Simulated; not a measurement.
# The cost of calculations on GaSi2H6Cl

GaSi2H6Cl (SMILES Cl[SiH2][SiH2][GaH2]) has 10 atoms, and is taken here as neutral and with spin multiplicity 1. A run at the CCSD(T)/def2-SVP level (116 basis functions) took 6.9 s, on 2 threads of an Intel Xeon 6975P-C (Granite Rapids). Every run below took under ten seconds.

Neighbour distances include: Ga–Si 2.46 Å, Si–Cl 2.18 Å, Si–Si 2.36 Å, Ga–H 1.58 Å. Single points, run with an electronic-structure code. Each one ran with 2 threads of an Intel Xeon 6975P-C (Granite Rapids).
- MP2 (def2-TZVPP, 258 functions; 24 frozen orbitals): 5.7 s; energy −2964.84542 hartree, correlation energy −0.67248 hartree
- CCSD(T) (def2-SVP, 116 functions; 24 frozen orbitals): 6.9 s; energy −2964.18141 hartree, correlation energy −0.61848 hartree

No ratio is drawn from the two times, since the runs differ in settings.

The CCSD(T)/def2-SVP run was launched with `dft run input.yaml --threads 2 --pin off --max-ram 4350MiB --events-out events.jsonl --progress --plain --runs-dir runs`.

Each time is the wall time of a single run on a host shared with other jobs, which makes it rough. The times of the program are those of a development build of December 2026. Unless noted, its times include a search for a lower state from other starts. The results hold for the settings shown, and need not be converged.
